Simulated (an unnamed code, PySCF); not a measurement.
The cost of calculations on CH12OSi4

CH12OSi4 (SMILES C[Si]([SiH3])([SiH3])O[SiH3]) has 18 atoms, and is taken here as neutral and with spin multiplicity 1. A run at the CCSD(T)/def2-SVP level (160 basis functions) finished in 29 s in the unnamed code, on 4 threads of an Arm Neoverse V2.

Neighbour distances include: Si–Si 2.36 Å, Si–O 1.66 to 1.68 Å, Si–C 1.87 Å, Si–H 1.49 to 1.50 Å. Single points, computed with the unnamed code. Each one ran with 4 threads of an Arm Neoverse V2.

Method   Basis                       Energy (hartree)  Correlation energy (hartree)  Wall time  Notes
MP2      def2-TZVPP (398 functions)  −1276.55182       −0.91753                      13 s       22 frozen orbitals
CCSD(T)  def2-SVP (160 functions)    −1275.92547       −0.84960                      29 s       22 frozen orbitals

No cost ratio is given, since the runs differ in settings.

Another geometry was used too. Neighbour distances include: Si–Si 2.35 Å, Si–O 1.66 to 1.67 Å, Si–C 1.88 Å, Si–H 1.49 to 1.50 Å. NMR calculation with field gradients, computed with PySCF 2.14.0 (with in-house routines). Settings: pcSseg-1 (190 functions); density fitting; PBE0. Result: mean C shielding 181.2 ppm, mean H shielding 28.12 ppm, HOMO–LUMO gap 6.87 eV.

Neighbour distances at the start include: Si–Si 2.22 Å, Si–O 1.68 Å, Si–C 1.87 Å, Si–H 1.46 Å. Geometry optimisation, run with the unnamed code. Settings: 6-31G (94 functions). r²SCAN-D4 took 5.3 min on 2 threads of an Arm Neoverse V1. Result: energy −1278.18819 hartree, dipole 0.27 D.

The CCSD(T)/def2-SVP run was launched with:
    dft run input.yaml --threads 4 --pin off --max-ram 7830MiB --events-out events.jsonl --progress --plain --runs-dir runs

Times are wall-clock times, each measured once on a host shared with other jobs, which makes it rough. The unnamed code was a development build of December 2026, and later builds may differ in speed. Unless noted, its times include a search for a lower state from other starts. Results belong to these settings; their convergence is not shown here.
